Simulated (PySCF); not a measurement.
# What B97-2 and PBE0 cost for C4H11P2

C4H11P2 (SMILES CPC=C[PH2+]C) has 17 atoms, and is taken here with a charge of +1 and with spin multiplicity 1. An NMR calculation at the PBE0/pcSseg-1 level (171 basis functions) needed 20 s in PySCF, on 1 thread of an Arm Neoverse V2. Every run below took under a minute.

Neighbour distances: C–P 1.77 to 1.84 Å, C–C 1.35 Å, P–H 1.41 to 1.42 Å, C–H 1.10 Å. NMR calculations, computed with PySCF 2.14.0 (with in-house routines). Settings: pcSseg-1 (171 functions); density fitting. Each one ran with 1 thread of an Arm Neoverse V2.
- B97-2: 19 s; mean C shielding 114.5 ppm, mean H shielding 27.47 ppm, HOMO–LUMO gap 4.88 eV
- PBE0 (continuum solvent, cyclohexane): 20 s; mean C shielding 113.4 ppm, mean H shielding 27.35 ppm, HOMO–LUMO gap 5.34 eV

No cost ratio is given, since the runs differ in settings.

Each time is the wall time of a single run on a host shared with other jobs, which makes it rough. The results hold for the settings shown, and need not be converged.
